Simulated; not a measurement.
# Timings for B9: PBE, CCSD(T) and more

B9 has 9 atoms, and is taken here with a charge of −1 and with spin multiplicity 1. A run at the CCSD(T)/def2-SVPD level (180 basis functions) took 22 s, on 4 threads of an AMD EPYC 9R45 (Zen 5), building on an earlier run. Every run below took under a minute.

Neighbour distances: B–B 1.55 to 1.83 Å. Single points, computed with an electronic-structure code. Settings: no search from other starts; started from an earlier run. Each run used 4 threads of an AMD EPYC 9R45 (Zen 5).

| Method | Basis | Energy (hartree) | Correlation energy (hartree) | HOMO–LUMO gap (eV) | Wall time | Notes |
| --- | --- | --- | --- | --- | --- | --- |
| PBE-D4 | def2-TZVPD (333 functions) | −223.16345 | – | 0.44 | 2.3 s | also forces |
| r²SCAN-D4 | def2-TZVPD (333 functions) | −223.35411 | – | 0.63 | 2.5 s |  |
| HF | def2-TZVPD (333 functions) | −221.86730 | – | 6.04 | 3.1 s |  |
| CAM-B3LYP-D4 | def2-TZVPD (333 functions) | −223.28414 | – | 3.74 | 6.0 s |  |
| PBE0-D4 | def2-TZVPD (333 functions) | −223.17895 | – | 1.79 | 4.0 s |  |
| PBE-QIDH | def2-TZVPD (333 functions) | −223.10489 | – | – | 5.5 s | 9 frozen orbitals |
| MP2 | def2-TZVPD (333 functions) | −222.76377 | −0.89647 | – | 12 s | 9 frozen orbitals |
| CCSD(T) | def2-SVPD (180 functions) | −222.51593 | −0.87760 | – | 22 s | 9 frozen orbitals |

No ratio to PBE-D4/def2-TZVPD is drawn for the higher levels, since the runs differ in settings. The T1 diagnostic reaches 0.046, so coupled cluster is less dependable here than usual.

The CCSD(T)/def2-SVPD run was launched with `dft run in.yaml --threads 4 --pin off --events-out ev --progress --plain --max-ram 4787MiB`.

Each time is the wall time of a single run on a host shared with other jobs, which makes it rough. The times of the program are those of a development build of December 2026. The results hold for the settings shown, and need not be converged.
